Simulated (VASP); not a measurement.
# The cost of calculations on LaH3

The system is a crystal of composition LaH3. A relaxation of cell and atoms at the r²SCAN level (4 atoms, 12×12×12 k mesh) took 8.9 min in VASP, with 1 MPI rank on an AMD EPYC (Zen 5).

Starting cell: 4 atoms, space group Pm-3m, edges of 3.510 Å, angles of 90°, 10.81 Å³ per atom. Relaxations of cell and atoms, run with VASP 6.6.1. Settings: no spin polarisation.

| Method | Basis | k mesh | Relaxed volume (Å³/atom) | Gap (eV) | Wall time | Hardware |
| --- | --- | --- | --- | --- | --- | --- |
| PBEsol | PAW (H, La), 500 eV | 13×13×13 | 10.53 | 1.13 | 68 s | 1 MPI rank, Intel Xeon |
| r²SCAN | PAW (H, La), 550 eV | 12×12×12 | 10.98 | 1.45 | 8.9 min | 1 MPI rank, AMD EPYC (Zen 5) |

No ratio is drawn from the two times, since the runs differ in hardware and settings. The time of r²SCAN includes a first relaxation with PBE, which took 91 s.

Each step of the r²SCAN run was launched with `mpirun -np 1 vasp_std > vasp.out`.

Times are wall-clock times, each measured once on a shared host, where other jobs can slow it. Gaps are read on the k mesh, which can miss the band edges. Results belong to these settings; their convergence is not shown here.
